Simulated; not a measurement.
# The cost of calculations on C3H6OS

C3H6OS (SMILES CC(S)=CO) has 11 atoms, and is taken here as neutral and with spin multiplicity 1. A run at the CCSD(T)/def2-TZVPP level (250 basis functions) needed 2.2 min, on 4 threads of an Arm Neoverse V2. Every run below took under five minutes.

Neighbour distances include: C–S 1.76 Å, C–O 1.36 Å, C–C 1.33 to 1.49 Å, S–H 1.34 Å. Single points, run with an electronic-structure code. Hardware for each run: 4 threads of an Arm Neoverse V2.

| Method | Basis | Energy (hartree) | Correlation energy (hartree) | HOMO–LUMO gap (eV) | Dipole (D) | Wall time | Notes |
| --- | --- | --- | --- | --- | --- | --- | --- |
| PBE-D4 | def2-TZVPP (250 functions) | −591.01460 | – | 4.43 | 2.68 | 2.2 s | also forces |
| r²SCAN-D4 | def2-TZVPP (250 functions) | −591.27987 | – | 4.94 | 2.76 | 4.2 s | also forces |
| B3LYP-D4 | def2-TZVPP (250 functions) | −591.45038 | – | 5.87 | 2.71 | 4.6 s | also forces |
| PBE0-D4 | def2-TZVPP (250 functions) | −591.05849 | – | 6.45 | – | 2.5 s |  |
| ωB97X-V | def2-TZVPP (250 functions) | −591.29236 | – | 10.64 | – | 7.0 s |  |
| B2PLYP | def2-TZVPP (250 functions) | −591.12783 | – | – | – | 4.9 s | 9 frozen orbitals |
| MP2 | def2-QZVPP (478 functions) | −590.55701 | −0.98358 | – | – | 20 s | 9 frozen orbitals |
| CCSD(T) | def2-TZVPP (250 functions) | −590.55220 | −0.99917 | – | – | 2.2 min | 9 frozen orbitals |

With matching settings and hardware, r²SCAN-D4/def2-TZVPP took about 1.9 times as long as PBE-D4/def2-TZVPP, and B3LYP-D4/def2-TZVPP about 2.1 times. No ratio to PBE-D4/def2-TZVPP is drawn for the other higher levels, since the runs differ in settings.

The CCSD(T)/def2-TZVPP run was launched with `dft run in.yaml --threads 4 --pin off --events-out ev --progress --plain --max-ram 10444MiB`.

Times are wall-clock times, each measured once on a shared host, where other jobs can slow it. The program was a development build of December 2026, and later builds may differ in speed. Unless noted, its times include a search for a lower state from other starts. Results belong to these settings; their convergence is not shown here.
